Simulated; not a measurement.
# What HF and r²SCAN cost for C2H4Ga2

C2H4Ga2 has 8 atoms, and is taken here as neutral and with spin multiplicity 1. A run at the r²SCAN-D4/def2-SVP level (112 basis functions) took 1.6 s, on 2 threads of an Intel Xeon 6975P-C (Granite Rapids). Every run below took under ten seconds.

Neighbour distances include: Ga–Ga 2.84 Å, Ga–C 2.17 to 2.47 Å, C–C 1.37 Å, Ga–H 1.74 Å. Single points, computed with an electronic-structure code. Each one ran with 2 threads of an Intel Xeon 6975P-C (Granite Rapids).

| Method | Basis | Energy (hartree) | HOMO–LUMO gap (eV) | Wall time | Notes |
| --- | --- | --- | --- | --- | --- |
| r²SCAN-D4 | def2-SVP (112 functions) | −3927.62953 | 1.86 | 1.6 s | no search from other starts |
| HF | STO-3G (50 functions) | −3878.70226 | – | 2.4 s |  |

No cost ratio is given, since the runs differ in settings.

The r²SCAN-D4/def2-SVP run was launched with `dft run input.yaml --threads 2 --pin off --max-ram 4350MiB --events-out events.jsonl --progress --plain --runs-dir runs`.

Each time is the wall time of a single run on a host shared with other jobs, which makes it rough. The program was a development build of December 2026, and later builds may differ in speed. Unless noted, its times include a search for a lower state from other starts. The results hold for the settings shown, and need not be converged.
